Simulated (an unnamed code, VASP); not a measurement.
# RbInF3 at 2 levels of theory: results, times and hardware

The system is a crystal of composition RbInF3. A relaxation of cell and atoms at the r²SCAN+rVV10 level (10 atoms, 6×6×6 k mesh) finished in 52 s in the unnamed code, on 4 threads of an Arm Neoverse V1.

Starting cell: 10 atoms, space group I4/mcm, edges of 6.392 Å, angles of 120.4°, 120.4° and 89.4°, 18.36 Å³ per atom. Relaxation of cell and atoms, computed with the unnamed code. Further output: fields on a grid. Settings: plane waves to 500 eV with PAW; a 6×6×6 k mesh; no spin polarisation. r²SCAN+rVV10 took 52 s on 4 threads of an Arm Neoverse V1. Result: relaxed volume 18.11 Å³/atom, no gap.

The cell is the same as at the start above. Single point with forces and stress, run with VASP 6.6.1. Settings: plane waves to 600 eV with PAW (F, In_d, Rb_sv); a 4×4×4 k mesh; no spin polarisation; PBEsol. Result: no gap, pressure −0.1 GPa.

The r²SCAN+rVV10 run was launched with `dft run input.yaml --threads 4 --pin off --max-ram 4608MiB --backend cpu --events-out ev --progress --plain --runs-dir out`.

Times are wall-clock times, each measured once on a host shared with other jobs, which makes it rough. The unnamed code was a development build of December 2026, and later builds may differ in speed. Results belong to these settings; their convergence is not shown here.
